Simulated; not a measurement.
How long does HSE06 take for In33O48?

The system is a supercell of composition In33O48. A run at the HSE06 level (81 atoms, 1×1×1 shifted k mesh) needed 84 s, on one NVIDIA GB300 GPU and 8 threads of an Arm Neoverse V2. Every run below took under five minutes.

Cell: 81 atoms, edges of 10.161 Å, angles of 90°, 12.95 Å³ per atom. Single point with forces, populations and analysis of states, run with an electronic-structure code. Settings: plane waves to 420 eV with PAW; a 1×1×1 shifted k mesh; spin-polarised; symmetry off. HSE06 took 84 s on one NVIDIA GB300 GPU and 8 threads of an Arm Neoverse V2. Result: gap 0.58 eV, largest force 0.130 eV/Å, net moment 1.00 μB.

At one k point in this cell, the results of HSE06 may be off.

Starting cell: 81 atoms, edges of 10.161 Å, angles of 90°, 12.95 Å³ per atom. Its atoms' positions may differ from those above. Relaxation of the atoms, run with an electronic-structure code. Further output: populations. Settings: plane waves to 420 eV with PAW; a 1×1×1 shifted k mesh; spin-polarised; symmetry off. PBEsol took 8.4 s on one NVIDIA GB300 GPU and 8 threads of an Arm Neoverse V2. Result: gap 0.09 eV, net moment 0.98 μB.

The HSE06 run was launched with:
    dft run in.yaml --threads 8 --pin off --max-ram 118750MiB --runs-dir r --events-out ev --progress --plain --backend cuda --devices 0,

Each time is the wall time of a single run on a shared host, where other jobs can slow it. Other jobs may have used the GPU too. The program was a development build of December 2026, and later builds may differ in speed. With spin, its times can include a search for a lower state. Gaps lie between the cell's highest filled and lowest empty level on the k mesh. The results hold for the settings shown, and need not be converged.
